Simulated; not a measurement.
BSiH3OBrCl at 4 levels of theory: results, times and hardware

BSiH3OBrCl (SMILES BO[SiH](Cl)Br) has 8 atoms, and is taken here as neutral and with spin multiplicity 1. A run at the CCSD(T)/def2-SVP level (111 basis functions) finished in 21 s, on 2 threads of an AMD EPYC (Zen 3). Every run below took under a minute.

Neighbour distances include: Si–Br 2.21 Å, Si–Cl 2.05 Å, Si–O 1.66 Å, B–O 1.36 Å. Single points, run with an electronic-structure code. Hardware for each run: 2 threads of an AMD EPYC (Zen 3).

Method   Basis                       Energy (hartree)  Correlation energy (hartree)  HOMO–LUMO gap (eV)  Dipole (D)  Wall time  Notes
PBE0     def2-TZVPD (250 functions)  −3425.27954       –                             7.74                0.72        26 s       also forces
MP2      def2-TZVPP (236 functions)  −3423.31297       −0.91037                      –                   –           13 s       21 frozen orbitals
CCSD(T)  def2-SVP (111 functions)    −3422.46929       −0.77327                      –                   –           21 s       21 frozen orbitals

No ratio to PBE0/def2-TZVPD is drawn for MP2/def2-TZVPP or CCSD(T)/def2-SVP, since the runs differ in settings.

Another geometry was used too. Neighbour distances include: Si–Br 2.20 Å, Si–Cl 2.00 Å, Si–O 1.60 Å, B–O 1.32 Å. Single point, computed with an electronic-structure code. Settings: def2-SVP (111 functions); no search from other starts. r²SCAN-D4 took 4.8 s on 2 threads of an AMD EPYC (Zen 3). Result: energy −3425.14748 hartree.

The CCSD(T)/def2-SVP run was launched with:
    dft run input.yaml --threads 2 --pin off --max-ram 4350MiB --events-out events.jsonl --progress --plain --runs-dir runs

Each time is the wall time of a single run on a shared host, where other jobs can slow it. The program was a development build of December 2026, and later builds may differ in speed. Unless noted, its times include a search for a lower state from other starts. The results hold for the settings shown, and need not be converged.
